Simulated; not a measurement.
# Timings for C3H4BCl: LDA, CCSD(T) and more

C3H4BCl has 9 atoms, and is taken here as neutral and with spin multiplicity 1. A run at the CCSD(T)/def2-TZVPP level (222 basis functions) needed 2.4 min, on 2 threads of an Arm Neoverse V1. Every run below took under five minutes.

Neighbour distances include: B–Cl 1.91 Å, C–C 1.33 to 1.39 Å, B–C 1.58 Å, C–H 1.08 Å. Single points, computed with an electronic-structure code. Each one ran with 2 threads of an Arm Neoverse V1.

| Method | Basis | Energy (hartree) | Correlation energy (hartree) | HOMO–LUMO gap (eV) | Dipole (D) | Wall time | Notes |
| --- | --- | --- | --- | --- | --- | --- | --- |
| LDA | def2-TZVPP (222 functions) | −598.88448 | – | 2.41 | – | 2.0 s |  |
| revPBE-D4 | def2-TZVPP (222 functions) | −601.64894 | – | 2.63 | – | 3.3 s |  |
| B97M-V | def2-TZVPP (222 functions) | −601.64893 | – | 3.32 | – | 15 s |  |
| r²SCAN-D4 | def2-TZVPP (222 functions) | −601.63060 | – | 3.14 | 7.08 | 8.5 s | also forces |
| HSE06-D4 | def2-TZVPP (222 functions) | −601.40637 | – | 4.17 | – | 4.8 s |  |
| LC-ωPBE | def2-TZVPP (222 functions) | −601.51332 | – | 10.07 | – | 4.0 s |  |
| PBE0-D4 | def2-TZVPP (222 functions) | −601.42332 | – | 4.96 | – | 4.5 s |  |
| PBE-QIDH | def2-TZVPP (222 functions) | −601.30697 | – | – | – | 8.5 s | 9 frozen orbitals |
| MP2 | def2-QZVPP (418 functions) | −600.91994 | −0.80103 | – | – | 34 s | 9 frozen orbitals |
| RPA@PBE | def2-TZVPP (222 functions) | −601.29078 | −1.24365 | – | – | 7.5 s | 9 frozen orbitals |
| CCSD(T) | def2-TZVPP (222 functions) | −600.92461 | −0.82471 | – | – | 2.4 min | 9 frozen orbitals |

With matching settings and hardware, PBE-QIDH/def2-TZVPP took about 4.3 times as long as LDA/def2-TZVPP, RPA@PBE/def2-TZVPP about 3.8 times and CCSD(T)/def2-TZVPP about 75 times. No ratio to LDA/def2-TZVPP is drawn for r²SCAN-D4/def2-TZVPP or MP2/def2-QZVPP, since the runs differ in settings.

The CCSD(T)/def2-TZVPP run was launched with `dft run in.yaml --threads 2 --pin off --events-out ev --progress --plain --max-ram 4352MiB`.

Times are wall-clock times, each measured once on a shared host, where other jobs can slow it. The program was a development build of December 2026, and later builds may differ in speed. Unless noted, its times include a search for a lower state from other starts. Results belong to these settings; their convergence is not shown here.
